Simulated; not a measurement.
# Cs3H3: results and run times by method

Cs3H3 has 6 atoms, and is taken here as neutral and with spin multiplicity 3, which need not be its ground state. A run at the PBE0-D4/def2-TZVPD level (123 basis functions) took 5.5 s, on 4 threads of an Arm Neoverse V2. Every run below took under a minute.

Neighbour distances: Cs–Cs 4.83 to 5.08 Å, Cs–H 2.86 to 3.29 Å, H–H 0.76 Å. Single points, computed with an electronic-structure code. Settings: def2-TZVPD (123 functions); unrestricted; no search from other starts; core potential. Hardware for each run: 4 threads of an Arm Neoverse V2.

| Method | Energy (hartree) | Wall time | Notes |
| --- | --- | --- | --- |
| PBE-D4 | −62.22294 | 3.8 s | started from an earlier run |
| r²SCAN-D4 | −62.22853 | 17 s | started from an earlier run |
| PBE0-D4 | −62.20208 | 5.5 s |  |

No ratio to PBE-D4 is drawn for r²SCAN-D4 or PBE0-D4, because of different settings or a start from an earlier run.

The PBE0-D4 run was launched with `dft run in.yaml --threads 4 --pin off --events-out ev --progress --plain --max-ram 3916MiB`.

Each time is the wall time of a single run on a host shared with other jobs, which makes it rough. The times of the program are those of a development build of December 2026. The results hold for the settings shown, and need not be converged.
